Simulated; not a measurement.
# Timings for C2H4FNSi: LDA, CCSD(T) and more

C2H4FNSi (SMILES N=C1[SiH2]C1F) has 9 atoms, and is taken here as neutral and with spin multiplicity 1. A run at the CCSD(T)/def2-TZVPP level (222 basis functions) finished in 49 s, on 2 threads of an Intel Xeon 6975P-C (Granite Rapids). Every run below took under a minute.

Neighbour distances include: Si–C 1.87 to 1.90 Å, C–F 1.36 Å, C–N 1.26 Å, C–C 1.48 Å. Single points, computed with an electronic-structure code. Each one ran with 2 threads of an Intel Xeon 6975P-C (Granite Rapids).

| Method | Basis | Energy (hartree) | Correlation energy (hartree) | HOMO–LUMO gap (eV) | Dipole (D) | Wall time | Notes |
| --- | --- | --- | --- | --- | --- | --- | --- |
| LDA | def2-TZVPP (222 functions) | −519.75940 | – | 3.05 | – | 1.2 s |  |
| revPBE-D4 | def2-TZVPP (222 functions) | −522.60876 | – | 3.18 | – | 2.4 s |  |
| B97M-V | def2-TZVPP (222 functions) | −522.59637 | – | 3.73 | – | 7.0 s |  |
| r²SCAN-D4 | def2-TZVPP (222 functions) | −522.57053 | – | 3.54 | 3.15 | 3.8 s | also forces |
| CAM-B3LYP-D4 | def2-TZVPP (222 functions) | −522.63052 | – | 7.94 | – | 3.0 s |  |
| HSE06-D4 | def2-TZVPP (222 functions) | −522.32547 | – | 4.63 | – | 2.7 s |  |
| PBE0-D4 | def2-TZVPP (222 functions) | −522.34330 | – | 5.41 | – | 2.6 s |  |
| PBE-QIDH | def2-TZVPP (222 functions) | −522.21156 | – | – | – | 5.0 s | 9 frozen orbitals |
| MP2 | def2-QZVPP (418 functions) | −521.85153 | −0.95279 | – | – | 24 s | 9 frozen orbitals |
| RPA@PBE | def2-TZVPP (222 functions) | −522.23735 | −1.42360 | – | – | 4.8 s | 9 frozen orbitals |
| CCSD(T) | def2-TZVPP (222 functions) | −521.83435 | −0.95481 | – | – | 49 s | 9 frozen orbitals |

With matching settings and hardware, PBE-QIDH/def2-TZVPP took about 4.1 times as long as LDA/def2-TZVPP, RPA@PBE/def2-TZVPP about 4.0 times and CCSD(T)/def2-TZVPP about 40 times. No ratio to LDA/def2-TZVPP is drawn for r²SCAN-D4/def2-TZVPP or MP2/def2-QZVPP, since the runs differ in settings.

The CCSD(T)/def2-TZVPP run was launched with `dft run in.yaml --threads 2 --pin off --events-out ev --progress --plain --max-ram 4352MiB`.

Times are wall-clock times, each measured once on a shared host, where other jobs can slow it. The program was a development build of December 2026, and later builds may differ in speed. Unless noted, its times include a search for a lower state from other starts. Results belong to these settings; their convergence is not shown here.
